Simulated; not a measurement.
# The cost of calculations on C4H4BrFO2

C4H4BrFO2 (SMILES FC1OCC=C(Br)O1) has 12 atoms, and is taken here as neutral and with spin multiplicity 1. A run at the CCSD(T)/def2-SVP level (150 basis functions) needed 3.2 min, on 2 threads of an Arm Neoverse N1.

Neighbour distances include: C–Br 1.89 Å, C–F 1.33 Å, C–O 1.35 to 1.42 Å, C–C 1.34 to 1.50 Å. Single points, run with an electronic-structure code. Each one ran with 2 threads of an Arm Neoverse N1.
- MP2 (def2-TZVPP, 321 functions; 16 frozen orbitals): 38 s; energy −2977.13103 hartree, correlation energy −1.62272 hartree
- CCSD(T) (def2-SVP, 150 functions; 16 frozen orbitals): 3.2 min; energy −2976.08479 hartree, correlation energy −1.37363 hartree

No ratio is drawn from the two times, since the runs differ in settings.

Another geometry was used too. Neighbour distances include: C–Br 1.88 Å, C–F 1.34 Å, C–O 1.36 to 1.42 Å, C–C 1.33 to 1.50 Å. Single point, computed with an electronic-structure code. Settings: def2-SVP (150 functions); no search from other starts. r²SCAN-D4 took 6.9 s on 2 threads of an Arm Neoverse N1. Result: energy −2978.41602 hartree.

The CCSD(T)/def2-SVP run was launched with `dft run input.yaml --threads 2 --pin off --max-ram 5220MiB --events-out events.jsonl --progress --plain --runs-dir runs`.

Each time is the wall time of a single run on a shared host, where other jobs can slow it. The program was a development build of December 2026, and later builds may differ in speed. Unless noted, its times include a search for a lower state from other starts. Results belong to these settings; their convergence is not shown here.
